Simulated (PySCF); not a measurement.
# Timings for C15H15La: revPBE, PBE0 and more

C15H15La has 31 atoms, and is taken here as neutral and with spin multiplicity 1. A run at the PBE0 level (318 basis functions) finished in 67 s in PySCF, on 8 threads of an Arm Neoverse N1, building on an earlier run. Every run below took under five minutes.

Neighbour distances: La–C 2.85 to 2.88 Å, C–C 1.42 to 1.43 Å, C–H 1.10 Å. Single points with forces, run with PySCF 2.14.0. Settings: La lcecp-1-SVP with ECP46, C def2-SVP, H def2-SVP (318 functions); density fitting; started from an earlier run. Each one ran with 8 threads of an Arm Neoverse N1.

| Method | Energy (hartree) | HOMO–LUMO gap (eV) | Wall time |
| --- | --- | --- | --- |
| revPBE | −611.76715 | 2.75 | 43 s |
| TPSS | −612.02822 | 2.85 | 76 s |
| PBE0 | −611.20198 | 4.33 | 67 s |
| TPSSh | −611.96344 | 3.51 | 95 s |

No ratio to revPBE is drawn for TPSS, PBE0 or TPSSh, because of a start from an earlier run.

The PBE0 run was launched with `OMP_NUM_THREADS=8 python run.py`.

Each time is the wall time of a single run on a host shared with other jobs, which makes it rough. Results belong to these settings; their convergence is not shown here.
